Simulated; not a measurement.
# C34H26S8Si2: results and run times by method

C34H26S8Si2 (SMILES C[Si](C)(C)C#Cc1cc2sc(-c3cc4sc(-c5cc6sc(-c7cc8sc(C#C[Si](C)(C)C)cc8s7)cc6s5)cc4s3)cc2s1) has 70 atoms, and is taken here as neutral and with spin multiplicity 3, which need not be its ground state. A run at the PBE0-D4/def2-SVP level (786 basis functions) needed 21 s, on one NVIDIA H100 GPU and 4 threads of an AMD EPYC 7R13 (Zen 3). Every run below took under a minute.

Neighbour distances: C–S 1.74 to 1.78 Å, Si–C 1.85 to 1.89 Å, C–C 1.24 to 1.44 Å, C–H 1.10 to 1.11 Å. Single points, computed with an electronic-structure code. Settings: def2-SVP (786 functions); unrestricted; no search from other starts; density fitting. Hardware for each run: one NVIDIA H100 GPU and 4 threads of an AMD EPYC 7R13 (Zen 3).

| Method | Energy (hartree) | Wall time | Notes |
| --- | --- | --- | --- |
| PBE-D4 | −5070.43675 | 10 s | started from an earlier run |
| PBE0-D4 | −5070.82203 | 21 s |  |

No ratio is drawn from the two times, since the runs differ in settings.

The PBE0-D4 run was launched with `dft run in.yaml --threads 4 --pin off --events-out ev --progress --plain --max-ram 66560MiB --backend cuda --devices 0, --max-vram 37GiB`.

Times are wall-clock times, each measured once on a shared host, where other jobs can slow it. Other jobs may have used the GPU too. The program was a development build of December 2026, and later builds may differ in speed. Results belong to these settings; their convergence is not shown here.
